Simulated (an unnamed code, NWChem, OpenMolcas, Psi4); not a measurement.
# Timings for C2H3In: PBE, CCSD(T) and more

C2H3In has 6 atoms, and is taken here with a charge of −1 and with spin multiplicity 2. A run at the CCSD(T)/def2-SVPD level (96 basis functions) finished in 2.0 min in the unnamed code, on 1 thread of an Arm Neoverse V2.

Neighbour distances: In–C 2.10 Å, C–C 1.21 Å, In–H 1.71 Å, C–H 1.07 Å. Single points, run with the unnamed code. Settings: def2-SVPD (96 functions); unrestricted; core potential. Each one ran with 1 thread of an Arm Neoverse V2.

| Method | Energy (hartree) | Correlation energy (hartree) | Wall time | Notes |
| --- | --- | --- | --- | --- |
| PBE | −267.89339 | – | 11 s |  |
| revPBE | −268.02972 | – | 12 s |  |
| r²SCAN | −268.02121 | – | 24 s |  |
| HF | −266.53068 | – | 7.5 s |  |
| B3LYP | −268.07355 | – | 14 s |  |
| HSE06 | −267.89332 | – | 15 s |  |
| PBE0 | −267.89959 | – | 14 s |  |
| PBE-QIDH | −267.59413 | – | 18 s | 6 frozen orbitals |
| MP2 | −266.90086 | −0.37018 | 6.3 s | 6 frozen orbitals |
| RPA@PBE | −267.12466 | −0.62995 | 20 s | 6 frozen orbitals |
| CCSD(T) | −266.95091 | −0.42023 | 2.0 min | 6 frozen orbitals |

No ratio to PBE is drawn for the higher levels, because of different settings or searches for a lower state. The highest filled level lies above zero in at least one run, where the extra charge is then held only by the finite basis. MP2 gives 88 % of the correlation energy of CCSD(T).

The geometry is the same as above. Single points, computed with Psi4 1.11. Settings: def2-SVPD (96 functions); unrestricted; core potential.

| Method | Energy (hartree) | Correlation energy (hartree) | Hardware | Notes |
| --- | --- | --- | --- | --- |
| PBE | −267.89339 | – | 1 thread, AMD EPYC 7R43 (Zen 3) |  |
| r²SCAN | −268.02138 | – | 1 thread, Intel Xeon Platinum 8375C (Ice Lake) |  |
| HF | −266.53068 | – | 1 thread, Intel Xeon Platinum 8259CL (Cascade Lake) |  |
| ωB97M-V | −267.90691 | – | 1 thread, Intel Xeon Platinum 8375C (Ice Lake) |  |
| DSD-PBEP86 | −267.37285 | – | 1 thread, Intel Xeon Platinum 8259CL (Cascade Lake) | 6 frozen orbitals; density fitting for correlation |
| MP2 | −266.90086 | −0.37018 | 1 thread, Intel Xeon Platinum 8259CL (Cascade Lake) | 6 frozen orbitals |
| MP3 | −266.92197 | −0.39129 | 1 thread, Intel Xeon Platinum 8259CL (Cascade Lake) | 6 frozen orbitals |
| CCSD | −266.93243 | −0.40175 | 1 thread, Intel Xeon 6975P-C (Granite Rapids) | 6 frozen orbitals |

The highest filled level lies above zero in at least one run, where the extra charge is then held only by the finite basis. MP2 gives 92 % of the correlation energy of CCSD.

The geometry is the same as above. Single points, run with OpenMolcas 26.06. Settings: def2-SVPD (96 functions); unrestricted; core potential. Each run used 1 thread of an Intel Xeon at 2.5 GHz (Skylake/Cascade Lake).

| Method | Energy (hartree) |
| --- | --- |
| PBE | −267.89339 |
| r²SCAN | −268.02111 |
| HF | −266.53068 |
| PBE0 | −267.89959 |

The highest filled level lies above zero in at least one run, where the extra charge is then held only by the finite basis.

The geometry is the same as above. Single points, computed with NWChem 7.3.0. Settings: def2-SVPD (96 functions); unrestricted; core potential. Hardware for each run: 1 thread of an Intel Xeon at 2.3 GHz.

| Method | Energy (hartree) | Correlation energy (hartree) | Notes |
| --- | --- | --- | --- |
| SVWN5 | −266.95527 | – |  |
| PBE0 | −267.89958 | – |  |
| MP2 | −266.90086 | −0.37018 | 6 frozen orbitals |

The highest filled level lies above zero in at least one run, where the extra charge is then held only by the finite basis.

The CCSD(T) run was launched with `dft run job.yaml --threads 1 --pin off --max-ram 3480MiB --events-out events.jsonl --progress --plain --runs-dir runs`.

Times are wall-clock times, each measured once on a shared host, where other jobs can slow it. The unnamed code was a development build of December 2026, and later builds may differ in speed. Unless noted, its times include a search for a lower state from other starts. The results hold for the settings shown, and need not be converged.
